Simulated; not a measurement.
# The cost of calculations on Sc2S

The system is a crystal of composition Sc2S. A run at the r²SCAN level (3 atoms, 12×12×6 k mesh) finished in 29 s, on 1 thread of an Arm Neoverse N1. Every run below took under a minute.

Cell: 3 atoms, space group P-3m1, edges of 3.540, 3.540 and 5.746 Å, angles of 90°, 90° and 120°, 20.79 Å³ per atom. Single points with forces and stress, run with an electronic-structure code. Settings: no spin polarisation. Hardware for each run: 1 thread of an Arm Neoverse N1.

| Method | Basis | k mesh | Gap (eV) | Pressure (GPa) | Largest force (eV/Å) | Wall time |
| --- | --- | --- | --- | --- | --- | --- |
| PBE | PAW, 420 eV | 6×6×4 | none | 0.1 | 0.045 | 3.0 s |
| r²SCAN | PAW, 500 eV | 12×12×6 | none | 0.1 | 0.016 | 29 s |

No ratio is drawn from the two times, since the runs differ in settings.

The r²SCAN run was launched with `dft run input.yaml --threads 1 --pin off --max-ram 2560MiB --backend cpu --events-out ev --progress --plain --runs-dir out`.

Each time is the wall time of a single run on a host shared with other jobs, which makes it rough. The times of the program are those of a development build of December 2026. The results hold for the settings shown, and need not be converged.
